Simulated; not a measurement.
# Al6 at 3 levels of theory: results, times and hardware

Al6 has 6 atoms, and is taken here as neutral and with spin multiplicity 3, which need not be its ground state. A run at the PBE0-D4/def2-TZVP level (222 basis functions) took 36 s, on 4 threads of an Arm Neoverse N1.

Neighbour distances: Al–Al 2.59 to 2.68 Å. Single points, run with an electronic-structure code. Settings: def2-TZVP (222 functions); unrestricted; no search from other starts. Hardware for each run: 4 threads of an Arm Neoverse N1.

| Method | Energy (hartree) | Wall time | Notes |
| --- | --- | --- | --- |
| LDA | −1448.33871 | 4.7 s | started from an earlier run |
| PBE-D4 | −1453.80576 | 10 s | started from an earlier run |
| PBE0-D4 | −1453.90998 | 36 s |  |

No ratio to PBE-D4 is drawn for PBE0-D4, since the runs differ in settings.

The PBE0-D4 run was launched with `dft run in.yaml --threads 4 --pin off --events-out ev --progress --plain --max-ram 4787MiB`.

Times are wall-clock times, each measured once on a host shared with other jobs, which makes it rough. The times of the program are those of a development build of December 2026. The results hold for the settings shown, and need not be converged.
